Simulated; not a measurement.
The cost of calculations on BNH2Br2

BNH2Br2 (SMILES NB(Br)Br) has 6 atoms, and is taken here as neutral and with spin multiplicity 3, which need not be its ground state. A run at the CCSD(T)/def2-SVP level (102 basis functions) took 45 s, on 2 threads of an Arm Neoverse V2. Every run below took under a minute.

Neighbour distances: B–Br 1.94 to 2.08 Å, B–N 1.49 Å, N–H 1.02 Å. Single points, computed with an electronic-structure code. Settings: unrestricted. Each one ran with 2 threads of an Arm Neoverse V2.

Method   Basis                       Energy (hartree)  Correlation energy (hartree)  Wall time  Notes
MP2      def2-TZVPP (186 functions)  −5225.97434       −0.82785                      9.9 s      20 frozen orbitals
CCSD(T)  def2-SVP (102 functions)    −5225.15283       −0.72951                      45 s       20 frozen orbitals

No cost ratio is given, since the runs differ in settings.

Another geometry was used too. Neighbour distances: B–Br 1.92 Å, B–N 1.38 Å, N–H 1.01 Å. Single point, run with an electronic-structure code. Settings: def2-TZVPD (206 functions); unrestricted. PBE0 took 52 s on 2 threads of an Arm Neoverse V2. Result: energy −5228.37104 hartree.

The CCSD(T)/def2-SVP run was launched with:
    dft run input.yaml --threads 2 --pin off --max-ram 5220MiB --events-out events.jsonl --progress --plain --runs-dir runs

Each time is the wall time of a single run on a shared host, where other jobs can slow it. The program was a development build of December 2026, and later builds may differ in speed. Unless noted, its times include a search for a lower state from other starts. Results belong to these settings; their convergence is not shown here.
